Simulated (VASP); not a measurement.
# BeB2 at 2 levels of theory: results, times and hardware

The system is a crystal of composition BeB2. A run at the r²SCAN+SOC level (3 atoms, 14×14×22 k mesh) took 20 min in VASP, with 1 MPI rank on an Intel Xeon.

Cell: 3 atoms, space group P4/mmm, edges of 4.096, 4.096 and 1.677 Å, angles of 90°, 9.38 Å³ per atom. Single points with forces and stress, computed with VASP 6.6.1. Settings: a 14×14×22 k mesh.

| Method | Basis | Gap (eV) | Pressure (GPa) | Wall time | Hardware | Notes |
| --- | --- | --- | --- | --- | --- | --- |
| PBE | PAW (B, Be), 600 eV | none | 0.1 | 90 s | 1 MPI rank, AMD EPYC (Zen 5) | no spin polarisation; also fields on a grid |
| r²SCAN+SOC | PAW (B, Be), 660 eV | – | −0.5 | 20 min | 1 MPI rank, Intel Xeon | noncollinear spin; also populations |

No cost ratio is given, since the runs differ in hardware and settings. The time of r²SCAN+SOC includes a first step with PBE, which took 3.5 min.

Each step of the r²SCAN+SOC run was launched with `mpirun -np 1 vasp_ncl > vasp.out`.

Times are wall-clock times, each measured once on a host shared with other jobs, which makes it rough. Results belong to these settings; their convergence is not shown here.
